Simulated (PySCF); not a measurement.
C7H13GeN: results and run times by method

C7H13GeN (SMILES N#CCC1C[CH2][GeH2][CH2]C1) has 22 atoms, and is taken here as neutral and with spin multiplicity 1. An NMR calculation at the PBE0/pcSseg-1 level (242 basis functions) took 1.8 min in PySCF, on 1 thread of an Arm Neoverse N1. Every run below took under five minutes.

Neighbour distances include: Ge–C 1.96 Å, C–N 1.16 Å, C–C 1.46 to 1.54 Å, Ge–H 1.54 to 1.55 Å. NMR calculations, computed with PySCF 2.14.0 (with in-house routines). Settings: pcSseg-1 (242 functions); density fitting. Each one ran with 1 thread of an Arm Neoverse N1.

Method  Mean C shielding (ppm)  Mean H shielding (ppm)  HOMO–LUMO gap (eV)  Wall time  Notes
KT3     142.8                   29.52                   6.43                2.2 min
PBE0    144.1                   29.43                   8.28                1.8 min    continuum solvent, dichloromethane

No ratio is drawn from the two times, since the runs differ in settings.

Times are wall-clock times, each measured once on a host shared with other jobs, which makes it rough. Results belong to these settings; their convergence is not shown here.
